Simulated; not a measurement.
# CuCl2: results and run times by method

CuCl2 has 3 atoms, and is taken here as neutral and with spin multiplicity 2. A run at the CCSD(T)/def2-TZVPD level (140 basis functions) took 20 s, on 4 threads of an Arm Neoverse V1, building on an earlier run.

Neighbour distances: Cu–Cl 2.06 Å. Single points, run with an electronic-structure code. Settings: unrestricted; no search from other starts; started from an earlier run. Each one ran with 4 threads of an Arm Neoverse V1.

| Method | Basis | Energy (hartree) | Correlation energy (hartree) | Wall time | Notes |
| --- | --- | --- | --- | --- | --- |
| PBE-D4 | def2-TZVP (119 functions) | −2560.40569 | – | 18 s | also forces |
| revPBE-D4 | def2-TZVP (119 functions) | −2560.75747 | – | 8.1 s |  |
| r²SCAN-D4 | def2-TZVP (119 functions) | −2560.94969 | – | 21 s |  |
| HF | def2-TZVP (119 functions) | −2558.07422 | – | 3.1 s |  |
| HSE06-D4 | def2-TZVP (119 functions) | −2560.44673 | – | 24 s |  |
| LC-ωPBE | def2-TZVP (119 functions) | −2560.53891 | – | 24 s |  |
| ωB97X-V | def2-TZVP (119 functions) | −2560.70309 | – | 67 s |  |
| B2PLYP | def2-TZVP (119 functions) | −2560.42643 | – | 17 s | 19 frozen orbitals |
| MP2 | def2-TZVP (119 functions) | −2558.77600 | −0.70177 | 2.9 s | 19 frozen orbitals |
| RPA@PBE | def2-TZVP (119 functions) | −2559.09326 | −1.17306 | 18 s | 19 frozen orbitals |
| CCSD(T) | def2-TZVPD (140 functions) | −2558.82504 | −0.74817 | 20 s | 19 frozen orbitals |

No ratio to PBE-D4/def2-TZVP is drawn for the higher levels, since the runs differ in settings.

Neighbour distances at the start: Cu–Cl 2.03 Å. Geometry optimisations, computed with an electronic-structure code. Settings: def2-TZVP (119 functions); unrestricted.

| Method | Energy (hartree) | Wall time | Hardware | Notes |
| --- | --- | --- | --- | --- |
| r²SCAN-D4 | −2560.94969 | 8.5 s | 4 threads, Arm Neoverse V1 | no search from other starts |
| PBE0-D4 | −2560.46467 | 4.6 min | 1 thread, Arm Neoverse V1 |  |

No ratio is drawn from the two times, since the runs differ in hardware and settings.

The CCSD(T)/def2-TZVPD run was launched with `dft run in.yaml --threads 4 --pin off --events-out ev --progress --plain --max-ram 3916MiB`.

Each time is the wall time of a single run on a host shared with other jobs, which makes it rough. The program was a development build of December 2026, and later builds may differ in speed. Unless noted, its times include a search for a lower state from other starts. The results hold for the settings shown, and need not be converged.
